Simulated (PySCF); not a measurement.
# How long does PBE0 take for C6H11NSi?

C6H11NSi (SMILES N#CCC1CC[SiH2]C1) has 19 atoms, and is taken here as neutral and with spin multiplicity 1. A TDDFT calculation at the PBE0/def2-SVPD level (252 basis functions) finished in 73 s in PySCF, on 1 thread of an Arm Neoverse V2. Every run below took under five minutes.

Neighbour distances include: Si–C 1.91 Å, C–N 1.14 Å, C–C 1.44 to 1.54 Å, Si–H 1.46 to 1.47 Å. TDDFT calculations with polarisability, computed with PySCF 2.14.0 (with in-house routines). Settings: def2-SVPD (252 functions); density fitting. Each run used 1 thread of an Arm Neoverse V2.
- PBE (1 singlet): 55 s; lowest singlet excitation 6.58 eV, HOMO–LUMO gap 6.54 eV
- PBE0 (6 singlets and 2 triplets): 73 s; lowest singlet excitation 7.47 eV, HOMO–LUMO gap 8.59 eV

No cost ratio is given, since the runs differ in settings.

Times are wall-clock times, each measured once on a host shared with other jobs, which makes it rough. The results hold for the settings shown, and need not be converged.
